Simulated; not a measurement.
# CH5GeO at 11 levels of theory: results, times and hardware

CH5GeO (SMILES C[O][GeH2]) has 8 atoms, and is taken here as neutral and with spin multiplicity 2. A run at the CCSD(T)/def2-TZVPP level (180 basis functions) needed 3.0 min, on 4 threads of an Arm Neoverse V1. Every run below took under five minutes.

Neighbour distances: Ge–O 1.78 Å, C–O 1.41 Å, Ge–H 1.55 to 1.56 Å, C–H 1.09 to 1.10 Å. Single points, run with an electronic-structure code. Settings: unrestricted. Hardware for each run: 4 threads of an Arm Neoverse V1.

| Method | Basis | Energy (hartree) | Correlation energy (hartree) | Dipole (D) | Wall time | Notes |
| --- | --- | --- | --- | --- | --- | --- |
| BLYP-D4 | def2-TZVPP (180 functions) | −2193.37656 | – | – | 2.2 s |  |
| revPBE-D4 | def2-TZVPP (180 functions) | −2193.16474 | – | – | 2.2 s |  |
| B97M-V | def2-TZVPP (180 functions) | −2192.93491 | – | – | 9.5 s |  |
| r²SCAN-D4 | def2-TZVPP (180 functions) | −2193.27581 | – | 1.02 | 5.5 s | also forces |
| HSE06-D4 | def2-TZVPP (180 functions) | −2192.94917 | – | – | 3.4 s |  |
| LC-ωPBE | def2-TZVPP (180 functions) | −2193.00517 | – | – | 2.7 s |  |
| PBE0-D4 | def2-TZVPP (180 functions) | −2192.95487 | – | – | 3.1 s |  |
| B2PLYP | def2-TZVPP (180 functions) | −2192.88793 | – | – | 4.5 s | 11 frozen orbitals |
| MP2 | def2-QZVPP (353 functions) | −2192.02111 | −0.94675 | – | 18 s | 11 frozen orbitals |
| RPA@PBE | def2-TZVPP (180 functions) | −2192.03683 | −1.06876 | – | 5.5 s | 11 frozen orbitals |
| CCSD(T) | def2-TZVPP (180 functions) | −2191.72865 | −0.70254 | – | 3.0 min | 11 frozen orbitals |

No ratio to BLYP-D4/def2-TZVPP is drawn for the higher levels, because of different settings or searches for a lower state.

The CCSD(T)/def2-TZVPP run was launched with `dft run in.yaml --threads 4 --pin off --events-out ev --progress --plain --max-ram 10444MiB`.

Times are wall-clock times, each measured once on a host shared with other jobs, which makes it rough. The program was a development build of December 2026, and later builds may differ in speed. Unless noted, its times include a search for a lower state from other starts. The results hold for the settings shown, and need not be converged.
